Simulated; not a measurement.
# How long does CCSD(T) take for C2H6F2Ti?

C2H6F2Ti (SMILES [CH3][Ti]([CH3])([F])[F]) has 11 atoms, and is taken here as neutral and with spin multiplicity 1. A run at the CCSD(T)/def2-TZVPP level (272 basis functions) took 7.5 min, on 4 threads of an Arm Neoverse V1. Every run below took under ten minutes.

Neighbour distances: Ti–F 1.76 Å, Ti–C 2.05 Å, C–H 1.09 Å. Single points, computed with an electronic-structure code. Each one ran with 4 threads of an Arm Neoverse V1.

| Method | Basis | Energy (hartree) | Correlation energy (hartree) | HOMO–LUMO gap (eV) | Dipole (D) | Wall time | Notes |
| --- | --- | --- | --- | --- | --- | --- | --- |
| BLYP-D4 | def2-TZVPP (272 functions) | −1129.24555 | – | 3.52 | – | 3.1 s |  |
| revPBE-D4 | def2-TZVPP (272 functions) | −1129.08786 | – | 3.57 | – | 2.9 s |  |
| B97M-V | def2-TZVPP (272 functions) | −1128.96943 | – | 4.24 | – | 14 s |  |
| r²SCAN-D4 | def2-TZVPP (272 functions) | −1129.09930 | – | 4.04 | 1.60 | 7.5 s | also forces |
| CAM-B3LYP-D4 | def2-TZVPP (272 functions) | −1129.18931 | – | 8.86 | – | 5.5 s |  |
| HSE06-D4 | def2-TZVPP (272 functions) | −1128.73232 | – | 5.42 | – | 4.7 s |  |
| PBE0-D4 | def2-TZVPP (272 functions) | −1128.75420 | – | 6.21 | – | 4.3 s |  |
| PBE-QIDH | def2-TZVPP (272 functions) | −1128.59511 | – | – | – | 9.0 s | 9 frozen orbitals |
| MP2 | def2-QZVPP (501 functions) | −1128.19084 | −1.40065 | – | – | 28 s | 9 frozen orbitals |
| RPA@PBE | def2-TZVPP (272 functions) | −1128.69320 | −2.04277 | – | – | 9.0 s | 9 frozen orbitals |
| CCSD(T) | def2-TZVPP (272 functions) | −1128.13968 | −1.37775 | – | – | 7.5 min | 9 frozen orbitals |

On like hardware and at like settings, PBE-QIDH/def2-TZVPP took about 2.9 times as long as BLYP-D4/def2-TZVPP, RPA@PBE/def2-TZVPP about 2.9 times and CCSD(T)/def2-TZVPP about 140 times. No ratio to BLYP-D4/def2-TZVPP is drawn for r²SCAN-D4/def2-TZVPP or MP2/def2-QZVPP, since the runs differ in settings.

The CCSD(T)/def2-TZVPP run was launched with `dft run in.yaml --threads 4 --pin off --events-out ev --progress --plain --max-ram 10444MiB`.

Each time is the wall time of a single run on a host shared with other jobs, which makes it rough. The program was a development build of December 2026, and later builds may differ in speed. Unless noted, its times include a search for a lower state from other starts. The results hold for the settings shown, and need not be converged.
